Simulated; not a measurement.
The cost of calculations on NaF

The system is a crystal of composition NaF. A run at the HSE06 level (4 atoms, 6×6×6 k mesh) took 11 min, on 1 thread of an Arm Neoverse V2.

Cell: 4 atoms, space group Fdd2, edges of 6.561, 5.975 and 3.578 Å, angles of 82.7°, 64.6° and 32.7°, 15.04 Å³ per atom. Single points, run with an electronic-structure code. Settings: no spin polarisation. Each run used 1 thread of an Arm Neoverse V2.

Method  Basis        k mesh  Gap (eV)  Pressure (GPa)  Largest force (eV/Å)  Wall time  Notes
PBE     PAW, 420 eV  6×6×6   5.38      0.0             0.003                 4.3 s      also forces and stress
r²SCAN  PAW, 500 eV  8×8×8   6.12      –               –                     34 s       started from an earlier run; also bands on a path
HSE06   PAW, 420 eV  6×6×6   7.44      −1.3            0.009                 11 min     also forces, stress, bands on a path, DOS, populations and fields on a grid

No ratio to PBE is drawn for r²SCAN or HSE06, since the runs differ in settings. The gap is 2.06 eV wider with HSE06 than with PBE.

The HSE06 run was launched with:
    dft run input.yaml --threads 1 --pin off --max-ram 3072MiB --backend cpu --events-out ev --progress --plain --runs-dir out

Each time is the wall time of a single run on a shared host, where other jobs can slow it. The times of the program are those of a development build of December 2026. Gaps are read on the k mesh, which can miss the band edges. The results hold for the settings shown, and need not be converged.
